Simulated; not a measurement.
# Timings for Li64Se31: PBEsol and HSE06

The system is a supercell of composition Li64Se31. A run at the HSE06 level (95 atoms, 1×1×1 shifted k mesh) needed 36 s, on one NVIDIA GB200 GPU and 8 threads of an Arm Neoverse V2. Every run below took under a minute.

Cell: 95 atoms, edges of 11.895 Å, angles of 90°, 17.71 Å³ per atom. Single point with forces, populations and analysis of states, run with an electronic-structure code. Settings: plane waves to 420 eV with PAW; a 1×1×1 shifted k mesh; no spin polarisation; symmetry off. HSE06 took 36 s on one NVIDIA GB200 GPU and 8 threads of an Arm Neoverse V2. Result: gap 2.19 eV, largest force 0.022 eV/Å.

Starting cell: 95 atoms, edges of 11.895 Å, angles of 90°, 17.71 Å³ per atom. Its atoms' positions may differ from those above. Relaxation of the atoms, run with an electronic-structure code. Further output: populations. Settings: plane waves to 420 eV with PAW; a 1×1×1 shifted k mesh; no spin polarisation; symmetry off. PBEsol took 4.0 s on one NVIDIA GB200 GPU and 8 threads of an Arm Neoverse V2. Result: gap 1.59 eV.

The HSE06 run was launched with `dft run in.yaml --threads 8 --pin off --max-ram 118750MiB --runs-dir r --events-out ev --progress --plain --backend cuda --devices 0, --max-vram 170GiB`.

Each time is the wall time of a single run on a shared host, where other jobs can slow it. Other jobs may have used the GPU too. The program was a development build of December 2026, and later builds may differ in speed. Gaps lie between the cell's highest filled and lowest empty level on the k mesh. The results hold for the settings shown, and need not be converged.
